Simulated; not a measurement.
# What LDA and r²SCAN cost for Zn3GaAl4N8

The system is a crystal of composition Zn3GaAl4N8. A relaxation of cell and atoms at the r²SCAN level (16 atoms, 8×8×8 k mesh) took 2.8 min, on 2 threads of an Intel Xeon 6975P-C (Granite Rapids). Every run below took under five minutes.

Starting cell: 16 atoms, space group I-4m2, edges of 6.366 Å, angles of 86.7°, 121.9° and 121.9°, 11.05 Å³ per atom. Relaxation of cell and atoms, computed with an electronic-structure code. Settings: plane waves to 500 eV with PAW; an 8×8×8 k mesh; no spin polarisation. r²SCAN took 2.8 min on 2 threads of an Intel Xeon 6975P-C (Granite Rapids). Result: relaxed volume 11.06 Å³/atom, no gap.

Starting cell: 16 atoms, space group I-4m2, edges of 6.295 Å, angles of 87°, 121.7° and 121.7°, 10.72 Å³ per atom. Relaxation of cell and atoms, computed with an electronic-structure code. Settings: plane waves to 420 eV with PAW; an 8×8×8 k mesh; no spin polarisation. LDA took 1.8 min on 2 threads of a virtual AMD Turin (Zen 5). Result: relaxed volume 10.72 Å³/atom, no gap.

The r²SCAN run was launched with `dft run input.yaml --threads 2 --pin off --max-ram 5120MiB --backend cpu --events-out ev --progress --plain --runs-dir out`.

Each time is the wall time of a single run on a host shared with other jobs, which makes it rough. The program was a development build of December 2026, and later builds may differ in speed. The results hold for the settings shown, and need not be converged.
